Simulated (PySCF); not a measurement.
# How long does CCSD(T) take for AlHCl3F?

AlHCl3F has 6 atoms, and is taken here as neutral and with spin multiplicity 1. A run at the CCSD(T)/def2-TZVPP level (213 basis functions) needed 12 min in PySCF, on 2 threads of an AMD EPYC 7R43 (Zen 3).

Neighbour distances: Al–Cl 2.07 to 2.31 Å, Al–F 1.77 Å, Cl–H 1.49 Å. The geometry comes from a search for a transition state. Single points, run with PySCF 2.14.0. Settings: def2-TZVPP (213 functions); density fitting. Each one ran with 2 threads of an AMD EPYC 7R43 (Zen 3).

| Method | Energy (hartree) | Correlation energy (hartree) | HOMO–LUMO gap (eV) | Dipole (D) | Wall time | Notes |
| --- | --- | --- | --- | --- | --- | --- |
| PBE-D4 | −1723.01042 | – | 6.65 | 1.76 | 18 s |  |
| SVWN5 | −1717.68658 | – | 6.48 | 1.75 | 14 s |  |
| r²SCAN-D4 | −1723.65045 | – | 7.54 | 1.82 | 23 s |  |
| B3LYP-D4 | −1723.87292 | – | 8.42 | 1.81 | 11 s |  |
| PBE0-D4 | −1723.14207 | – | 9.00 | 1.82 | 11 s |  |
| ωB97M-V | −1723.69528 | – | 13.02 | 1.85 | 53 s |  |
| PBE-QIDH | −1722.79200 | – | – | – | 14 s | 21 frozen orbitals |
| MP2 | −1721.66838 | −0.91844 | – | – | 4.2 s | 21 frozen orbitals |
| CCSD(T) | −1721.75382 | −1.00388 | – | – | 12 min | 21 frozen orbitals |

At the same numerical settings on the same kind of machine, PBE-QIDH took about 0.78 times as long as PBE-D4, MP2 about 0.24 times and CCSD(T) about 41 times. A ratio under one can come from fewer iterations or a quieter host. MP2 gives 91 % of the correlation energy of CCSD(T).

The CCSD(T) run was launched with `python input.py`.

Each time is the wall time of a single run on a shared host, where other jobs can slow it. The results hold for the settings shown, and need not be converged.
